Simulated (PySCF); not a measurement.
# How long does PBE0 take for BBr3F?

BBr3F (SMILES F[B-](Br)(Br)Br) has 5 atoms, and is taken here with a charge of −1 and with spin multiplicity 1. An NMR calculation at the PBE0/pcSseg-1 level (157 basis functions) needed 15 s in PySCF, on 1 thread of an Arm Neoverse V1.

Neighbour distances: B–Br 2.05 Å, B–F 1.36 Å. NMR calculation, run with PySCF 2.14.0 (with in-house routines). Settings: pcSseg-1 (157 functions); density fitting. PBE0 took 15 s on 1 thread of an Arm Neoverse V1. Result: HOMO–LUMO gap 8.26 eV.

The geometry is the same as above. Single point, run with PySCF 2.14.0 (with in-house routines). Settings: ma-def2-TZVP (226 functions); density fitting; continuum solvent, benzonitrile. ωB97X-D3(BJ) took 12 s on 1 thread of an Arm Neoverse V1. Result: energy −7847.32562 hartree, HOMO–LUMO gap 10.64 eV.

Each time is the wall time of a single run on a host shared with other jobs, which makes it rough. Results belong to these settings; their convergence is not shown here.
